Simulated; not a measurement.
# Timings for Pb3O2: PBE, CCSD(T) and more

Pb3O2 has 5 atoms, and is taken here as neutral and with spin multiplicity 1. A run at the CCSD(T)/def2-SVP level (106 basis functions) finished in 16 s, on 4 threads of an Arm Neoverse V1, building on an earlier run. Every run below took under a minute.

Neighbour distances: Pb–Pb 3.00 to 3.53 Å, Pb–O 2.25 to 2.47 Å. Single points, run with an electronic-structure code. Settings: no search from other starts; core potential; started from an earlier run.

| Method | Basis | Energy (hartree) | Correlation energy (hartree) | HOMO–LUMO gap (eV) | Wall time | Hardware | Notes |
| --- | --- | --- | --- | --- | --- | --- | --- |
| PBE-D4 | def2-TZVP (212 functions) | −729.22155 | – | 1.50 | 2.9 s | 4 threads, Arm Neoverse V1 |  |
| r²SCAN-D4 | def2-TZVP (212 functions) | −729.45924 | – | 1.68 | 6.5 s | 4 threads, Arm Neoverse V1 |  |
| B3LYP-D4 | def2-TZVP (212 functions) | −729.46334 | – | 2.41 | 4.6 s | 4 threads, Arm Neoverse V1 |  |
| PBE0-D4 | def2-TZVP (212 functions) | −729.08831 | – | 2.71 | 5.5 s | 4 threads, Arm Neoverse V1 |  |
| B2PLYP | def2-TZVP (212 functions) | −728.49207 | – | – | 7.0 s | 4 threads, Intel Xeon at 2.6 GHz | 14 frozen orbitals |
| MP2 | def2-TZVP (212 functions) | −727.06647 | −1.73386 | – | 7.0 s | 4 threads, Arm Neoverse V1 | 14 frozen orbitals |
| RPA@PBE | def2-TZVP (212 functions) | −727.46078 | −2.23082 | – | 9.5 s | 4 threads, Arm Neoverse V1 | 14 frozen orbitals |
| CCSD(T) | def2-SVP (106 functions) | −725.86017 | −0.73451 | – | 16 s | 4 threads, Arm Neoverse V1 | 14 frozen orbitals |

No ratio to PBE-D4/def2-TZVP is drawn for the higher levels, because of different hardware or settings or a start from an earlier run.

The CCSD(T)/def2-SVP run was launched with `dft run in.yaml --threads 4 --pin off --events-out ev --progress --plain --max-ram 4787MiB`.

Times are wall-clock times, each measured once on a shared host, where other jobs can slow it. The program was a development build of December 2026, and later builds may differ in speed. The results hold for the settings shown, and need not be converged.
